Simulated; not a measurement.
The cost of calculations on GePH5

GePH5 has 7 atoms, and is taken here with a charge of +1 and with spin multiplicity 2. A run at the CCSDT(Q)/cc-pVDZ level (70 basis functions) took 4.0 min, on 1 thread of an Intel Xeon at 2.5 GHz. Every run below took under five minutes.

Neighbour distances: Ge–P 2.32 Å, Ge–H 1.54 Å, P–H 1.42 Å. Single points, computed with an electronic-structure code. Settings: cc-pVDZ (70 functions). Each run used 1 thread of an Intel Xeon at 2.5 GHz.

Method         Energy (hartree)  Correlation energy (hartree)  Wall time  Notes
PBE            −2420.47584       –                             15 s       unrestricted
B97M-V         −2420.48223       –                             51 s       unrestricted
r²SCAN         −2420.92176       –                             30 s       unrestricted; also forces
HF             −2418.65216       –                             4.6 s      unrestricted
B3LYP          −2421.03037       –                             9.0 s      unrestricted
HSE06          −2420.55970       –                             9.5 s      unrestricted
PBE0           −2420.56671       –                             11 s       unrestricted; also forces
B2PLYP         −2420.39826       –                             9.0 s      19 frozen orbitals; unrestricted
MP2            −2418.85292       −0.20076                      4.8 s      19 frozen orbitals; unrestricted
RPA@PBE        −2419.04033       −0.42736                      20 s       19 frozen orbitals; unrestricted
MRCISD+Q(9,9)  −2418.90671       –                             2.8 min    frozen core; restricted open-shell
CCSD(T)        −2418.90684       −0.25469                      36 s       19 frozen orbitals; unrestricted; also forces
CCSDT(Q)       −2418.90842       −0.25626                      4.0 min    19 frozen orbitals; unrestricted

No ratio to PBE is drawn for the higher levels, because of different settings or searches for a lower state. CCSDT(Q) lies 1.58 millihartree below CCSD(T).

The CCSDT(Q) run was launched with:
    dft run in.yaml --threads 1 --pin off --events-out ev --progress --plain --max-ram 2393MiB

Times are wall-clock times, each measured once on a host shared with other jobs, which makes it rough. The times of the program are those of a development build of December 2026. Unless noted, its times include a search for a lower state from other starts. Results belong to these settings; their convergence is not shown here.
